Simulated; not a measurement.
# Al2H2F4 at 2 levels of theory: results, times and hardware

Al2H2F4 has 8 atoms, and is taken here as neutral and with spin multiplicity 1. A run at the r²SCAN-D4/def2-SVP level (102 basis functions) took 1.7 s, on 2 threads of an Arm Neoverse V2. Every run below took under ten seconds.

Neighbour distances: Al–Al 2.65 Å, Al–F 1.63 to 1.82 Å, Al–H 1.50 to 1.64 Å. Single points, run with an electronic-structure code. Hardware for each run: 2 threads of an Arm Neoverse V2.

| Method | Basis | Energy (hartree) | HOMO–LUMO gap (eV) | Wall time | Notes |
| --- | --- | --- | --- | --- | --- |
| r²SCAN-D4 | def2-SVP (102 functions) | −885.07263 | 7.47 | 1.7 s | no search from other starts |
| HF | STO-3G (40 functions) | −871.56556 | – | 0.14 s |  |

No cost ratio is given, since the runs differ in settings.

The r²SCAN-D4/def2-SVP run was launched with `dft run input.yaml --threads 2 --pin off --max-ram 5220MiB --events-out events.jsonl --progress --plain --runs-dir runs`.

Each time is the wall time of a single run on a host shared with other jobs, which makes it rough. The times of the program are those of a development build of December 2026. Unless noted, its times include a search for a lower state from other starts. The results hold for the settings shown, and need not be converged.
